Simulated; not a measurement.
# The cost of calculations on GaH3O2

GaH3O2 has 6 atoms, and is taken here as neutral and with spin multiplicity 1. A run at the B3LYP-D4/def2-TZVPP level (152 basis functions) finished in 3.0 s, on 2 threads of an Arm Neoverse V1.

Neighbour distances: Ga–O 1.87 Å, Ga–H 1.61 Å, O–H 0.96 to 0.97 Å. No bond of normal length joins HO and GaH2O, which come within 1.81 Å. Single points, computed with an electronic-structure code. Settings: def2-TZVPP (152 functions). Each run used 2 threads of an Arm Neoverse V1.
- PBE-D4: 3.4 s; energy −2076.62038 hartree
- r²SCAN-D4: 4.7 s; energy −2076.96945 hartree
- B3LYP-D4: 3.0 s; energy −2077.10945 hartree
- PBE0-D4: 3.0 s; energy −2076.62549 hartree, HOMO–LUMO gap 2.79 eV
- ωB97M-V: 8.5 s; energy −2076.87009 hartree

At the same numerical settings on the same kind of machine, r²SCAN-D4 took about 1.4 times as long as PBE-D4, and ωB97M-V about 2.5 times.

The B3LYP-D4 run was launched with `dft run in.yaml --threads 2 --pin off --events-out ev --progress --plain --max-ram 4352MiB`.

Times are wall-clock times, each measured once on a host shared with other jobs, which makes it rough. The times of the program are those of a development build of December 2026. Unless noted, its times include a search for a lower state from other starts. The results hold for the settings shown, and need not be converged.
